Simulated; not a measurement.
C3H6N2O: results and run times by method

C3H6N2O (SMILES C=NC(=N)OC) has 12 atoms, and is taken here as neutral and with spin multiplicity 1. A run at the CCSD(T)/def2-TZVPP level (270 basis functions) took 3.8 min, on 4 threads of an Arm Neoverse V2. Every run below took under five minutes.

Neighbour distances: C–O 1.34 to 1.42 Å, C–N 1.26 to 1.41 Å, N–H 1.02 Å, C–H 1.09 Å. Single points, run with an electronic-structure code. Hardware for each run: 4 threads of an Arm Neoverse V2.

Method      Basis                        Energy (hartree)  Correlation energy (hartree)  HOMO–LUMO gap (eV)  Dipole (D)  Wall time  Notes
LDA         def2-TZVPP (270 functions)   −300.23184        –                             3.75                –           1.1 s
BLYP-D4     def2-TZVPP (270 functions)   −302.66837        –                             3.94                –           1.8 s
B97M-V      def2-TZVPP (270 functions)   −302.70121        –                             4.57                –           8.0 s
r²SCAN-D4   def2-TZVPP (270 functions)   −302.57346        –                             4.43                2.18        4.2 s      also forces
HF          aug-cc-pVTZ (414 functions)  −300.93585        –                             –                   –           2.7 s
HSE06-D4    def2-TZVPP (270 functions)   −302.38080        –                             5.55                –           2.9 s
PBE0-D4     def2-TZVPP (270 functions)   −302.39675        –                             6.34                –           2.7 s
r²SCAN0-D4  def2-TZVPP (270 functions)   −302.52994        –                             6.60                –           4.5 s
B2PLYP      def2-TZVPP (270 functions)   −302.50185        –                             –                   –           5.5 s      6 frozen orbitals
MP2         def2-QZVPP (522 functions)   −302.15383        −1.19707                      –                   –           30 s       6 frozen orbitals
RPA@PBE     def2-TZVPP (270 functions)   −302.64873        −1.77452                      –                   –           6.0 s      6 frozen orbitals
CCSD(T)     def2-TZVPP (270 functions)   −302.14351        −1.20046                      –                   –           3.8 min    6 frozen orbitals

With matching settings and hardware, B2PLYP/def2-TZVPP took about 5.0 times as long as LDA/def2-TZVPP, RPA@PBE/def2-TZVPP about 5.5 times and CCSD(T)/def2-TZVPP about 210 times. No ratio to LDA/def2-TZVPP is drawn for r²SCAN-D4/def2-TZVPP or MP2/def2-QZVPP, since the runs differ in settings.

The CCSD(T)/def2-TZVPP run was launched with:
    dft run in.yaml --threads 4 --pin off --events-out ev --progress --plain --max-ram 10444MiB

Each time is the wall time of a single run on a host shared with other jobs, which makes it rough. The program was a development build of December 2026, and later builds may differ in speed. Unless noted, its times include a search for a lower state from other starts. Results belong to these settings; their convergence is not shown here.
